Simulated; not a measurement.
# Timings for Sr4S5: PBE, PBE0 and more

Sr4S5 has 9 atoms, and is taken here with a charge of −1 and with spin multiplicity 2. A run at the PBE0-D4/def2-TZVPD level (362 basis functions) took 65 s, on 4 threads of an Intel Xeon at 2.5 GHz, building on an earlier run. Every run below took under five minutes.

Neighbour distances: Sr–Sr 4.06 to 4.74 Å, Sr–S 2.71 to 2.92 Å, S–S 2.19 Å. Single points, computed with an electronic-structure code. Settings: def2-TZVPD (362 functions); unrestricted; no search from other starts; core potential; started from an earlier run. Hardware for each run: 4 threads of an Intel Xeon at 2.5 GHz.

| Method | Energy (hartree) | Wall time | Notes |
| --- | --- | --- | --- |
| PBE-D4 | −2113.55604 | 31 s | also forces |
| r²SCAN-D4 | −2114.32913 | 77 s |  |
| PBE0-D4 | −2113.68845 | 65 s |  |

No ratio to PBE-D4 is drawn for r²SCAN-D4 or PBE0-D4, since the runs differ in settings.

The PBE0-D4 run was launched with `dft run in.yaml --threads 4 --pin off --events-out ev --progress --plain --max-ram 6963MiB`.

Each time is the wall time of a single run on a shared host, where other jobs can slow it. The program was a development build of December 2026, and later builds may differ in speed. Results belong to these settings; their convergence is not shown here.
